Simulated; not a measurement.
# What PBE and r²SCAN cost for LuCoB4

The system is a periodic cell of composition LuCoB4. A run at the r²SCAN level (24 atoms, 6×3×10 k mesh) took 6.7 min, on 2 threads of an AMD EPYC 9R45 (Zen 5).

Cell: 24 atoms, space group Pbam, edges of 5.820, 11.270 and 3.300 Å, angles of 90°, 9.02 Å³ per atom. Single points with forces, stress, populations and field gradients, run with an electronic-structure code. Settings: spin-polarised. Each run used 2 threads of an AMD EPYC 9R45 (Zen 5).
- PBE (plane waves to 420 eV with PAW; 5×3×9 mesh): 77 s; no gap, pressure 2.1 GPa, largest force 0.127 eV/Å
- r²SCAN (plane waves to 500 eV with PAW; 6×3×10 mesh): 6.7 min; no gap, pressure −0.1 GPa, largest force 0.048 eV/Å

No ratio is drawn from the two times, since the runs differ in settings.

The r²SCAN run was launched with `dft run input.yaml --threads 2 --pin off --max-ram 5120MiB --backend cpu --events-out ev --progress --plain --runs-dir out`.

Each time is the wall time of a single run on a shared host, where other jobs can slow it. The program was a development build of December 2026, and later builds may differ in speed. With spin, its times can include a search for a lower state. Some runs may not have reached the lowest state. The results hold for the settings shown, and need not be converged.
